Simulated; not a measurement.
# What PBE and MP2 cost for As4Te6

As4Te6 has 10 atoms, and is taken here as neutral and with spin multiplicity 1. A run at the MP2/def2-SVP level (284 basis functions) took 48 s, on 4 threads of an Arm Neoverse V1, building on an earlier run. Every run below took under a minute.

Neighbour distances: As–Te 2.53 to 2.96 Å. Single points, computed with an electronic-structure code. Settings: def2-SVP (284 functions); no search from other starts; core potential; started from an earlier run. Hardware for each run: 4 threads of an Arm Neoverse V1.

| Method | Energy (hartree) | Correlation energy (hartree) | HOMO–LUMO gap (eV) | Dipole (D) | Wall time | Notes |
| --- | --- | --- | --- | --- | --- | --- |
| PBE-D4 | −10549.50358 | – | 1.33 | – | 12 s |  |
| r²SCAN-D4 | −10551.43279 | – | 1.50 | 0.58 | 33 s | also forces |
| PBE0-D4 | −10549.82184 | – | 2.71 | – | 47 s |  |
| MP2 | −10539.50086 | −1.68364 | – | – | 48 s | 60 frozen orbitals |

No ratio to PBE-D4 is drawn for r²SCAN-D4, PBE0-D4 or MP2, because of different settings or a start from an earlier run.

The MP2 run was launched with `dft run in.yaml --threads 4 --pin off --events-out ev --progress --plain --max-ram 6963MiB`.

Each time is the wall time of a single run on a shared host, where other jobs can slow it. The program was a development build of December 2026, and later builds may differ in speed. Results belong to these settings; their convergence is not shown here.
